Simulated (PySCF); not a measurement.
# Timings for C6H8OSi: ωB97X-D and PBE0

C6H8OSi (SMILES Oc1ccc([SiH3])cc1) has 16 atoms, and is taken here as neutral and with spin multiplicity 1. A run at the PBE0/def2-SVP level (156 basis functions) finished in 13 s in PySCF, on 1 thread of an Intel Xeon Platinum 8488C (Sapphire Rapids). Every run below took under a minute.

Neighbour distances include: Si–C 1.88 Å, C–O 1.36 Å, C–C 1.38 to 1.39 Å, Si–H 1.46 to 1.47 Å. NMR calculation, computed with PySCF 2.14.0 (with in-house routines). Settings: pcSseg-1 (183 functions); density fitting; continuum solvent, tetrahydrofuran. ωB97X-D took 53 s on 1 thread of an Intel Xeon Platinum 8488C (Sapphire Rapids). Result: mean C shielding 50.2 ppm, mean H shielding 25.70 ppm, HOMO–LUMO gap 9.77 eV.

The geometry is the same as above. Single point, run with PySCF 2.14.0 (with in-house routines). Settings: def2-SVP (156 functions); density fitting; continuum solvent, tetrahydrofuran. PBE0 took 13 s on 1 thread of an Intel Xeon Platinum 8488C (Sapphire Rapids). Result: energy −597.37484 hartree, HOMO–LUMO gap 6.34 eV, dipole 2.12 D.

Each time is the wall time of a single run on a host shared with other jobs, which makes it rough. The results hold for the settings shown, and need not be converged.
